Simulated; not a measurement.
What PBE and CCSD(T) cost for C2MgN2

C2MgN2 has 5 atoms, and is taken here with a charge of +1 and with spin multiplicity 2. A run at the CCSD(T)/def2-TZVPP level (156 basis functions) finished in 2.8 min, on 4 threads of an AMD EPYC 7B13 (Zen 3), building on an earlier run.

Neighbour distances: Mg–C 2.03 Å, C–N 1.16 Å. Single points, computed with an electronic-structure code. Settings: unrestricted; no search from other starts; started from an earlier run. Hardware for each run: 4 threads of an AMD EPYC 7B13 (Zen 3).

Method     Basis                       Energy (hartree)  Correlation energy (hartree)  Wall time  Notes
PBE-D4     def2-TZVP (156 functions)   −385.11277        –                             3.1 s
r²SCAN-D4  def2-TZVP (156 functions)   −385.31444        –                             17 s
PBE0-D4    def2-TZVP (156 functions)   −385.09879        –                             12 s
CCSD(T)    def2-TZVPP (156 functions)  −384.77702        −0.84146                      2.8 min    5 frozen orbitals

No ratio to PBE-D4/def2-TZVP is drawn for r²SCAN-D4/def2-TZVP, PBE0-D4/def2-TZVP or CCSD(T)/def2-TZVPP, because of different settings or a start from an earlier run.

The CCSD(T)/def2-TZVPP run was launched with:
    dft run in.yaml --threads 4 --pin off --events-out ev --progress --plain --max-ram 3916MiB

Times are wall-clock times, each measured once on a host shared with other jobs, which makes it rough. The times of the program are those of a development build of December 2026. Results belong to these settings; their convergence is not shown here.
